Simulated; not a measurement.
# C19H10F4N2S4 at 3 levels of theory: results, times and hardware

C19H10F4N2S4 has 39 atoms, and is taken here with a charge of −1 and with spin multiplicity 2. A run at the PBE0-D4/def2-TZVP level (983 basis functions) needed 24 s, on one NVIDIA H100 GPU and 2 threads of an AMD EPYC 7R13 (Zen 3). Every run below took under a minute.

Neighbour distances include: C–S 1.75 to 1.76 Å, C–F 1.33 to 1.34 Å, C–N 1.18 to 1.45 Å, C–C 1.39 to 1.44 Å. Single points, run with an electronic-structure code. Settings: def2-TZVP (983 functions); unrestricted; no search from other starts; density fitting. Hardware for each run: one NVIDIA H100 GPU and 2 threads of an AMD EPYC 7R13 (Zen 3).

| Method | Energy (hartree) | Wall time | Notes |
| --- | --- | --- | --- |
| PBE-D4 | −2830.21698 | 16 s | started from an earlier run |
| PBE0-D4 | −2830.35133 | 24 s |  |
| r²SCAN0-D4 | −2831.31005 | 25 s | started from an earlier run |

No ratio to PBE-D4 is drawn for PBE0-D4 or r²SCAN0-D4, because of different settings or a start from an earlier run.

The PBE0-D4 run was launched with `dft run in.yaml --threads 2 --pin off --events-out ev --progress --plain --max-ram 22528MiB --backend cuda --devices 0, --max-vram 18GiB`.

Times are wall-clock times, each measured once on a shared host, where other jobs can slow it. Other jobs may have used the GPU too. The program was a development build of December 2026, and later builds may differ in speed. Results belong to these settings; their convergence is not shown here.
